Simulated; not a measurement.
# Timings for C6H7BS: r²SCAN, CCSD(T) and more

C6H7BS (SMILES Bc1csc(C=C)c1) has 15 atoms, and is taken here as neutral and with spin multiplicity 1. A run at the CCSD(T)/def2-SVP level (151 basis functions) took 2.0 min, on 2 threads of an Intel Xeon at 2.5 GHz (Skylake/Cascade Lake). Every run below took under five minutes.

Neighbour distances include: C–S 1.71 to 1.76 Å, C–C 1.34 to 1.45 Å, B–C 1.53 Å, C–H 1.09 to 1.10 Å. Single points, computed with an electronic-structure code. Each one ran with 2 threads of an Intel Xeon at 2.5 GHz (Skylake/Cascade Lake).

| Method | Basis | Energy (hartree) | Correlation energy (hartree) | Wall time | Notes |
| --- | --- | --- | --- | --- | --- |
| MP2 | def2-TZVPP (357 functions) | −654.78188 | −1.22485 | 64 s | 12 frozen orbitals |
| CCSD(T) | def2-SVP (151 functions) | −654.24283 | −1.10587 | 2.0 min | 12 frozen orbitals |

No cost ratio is given, since the runs differ in settings.

Another geometry was used too. Neighbour distances include: C–S 1.71 to 1.75 Å, C–C 1.33 to 1.44 Å, B–C 1.53 Å, C–H 1.07 to 1.08 Å. Single point, run with an electronic-structure code. Settings: def2-SVP (151 functions); no search from other starts. r²SCAN-D4 took 7.2 s on 2 threads of an Intel Xeon at 2.5 GHz (Skylake/Cascade Lake). Result: energy −655.34969 hartree, HOMO–LUMO gap 3.24 eV.

The CCSD(T)/def2-SVP run was launched with `dft run input.yaml --threads 2 --pin off --max-ram 5220MiB --events-out events.jsonl --progress --plain --runs-dir runs`.

Each time is the wall time of a single run on a shared host, where other jobs can slow it. The times of the program are those of a development build of December 2026. Unless noted, its times include a search for a lower state from other starts. Results belong to these settings; their convergence is not shown here.
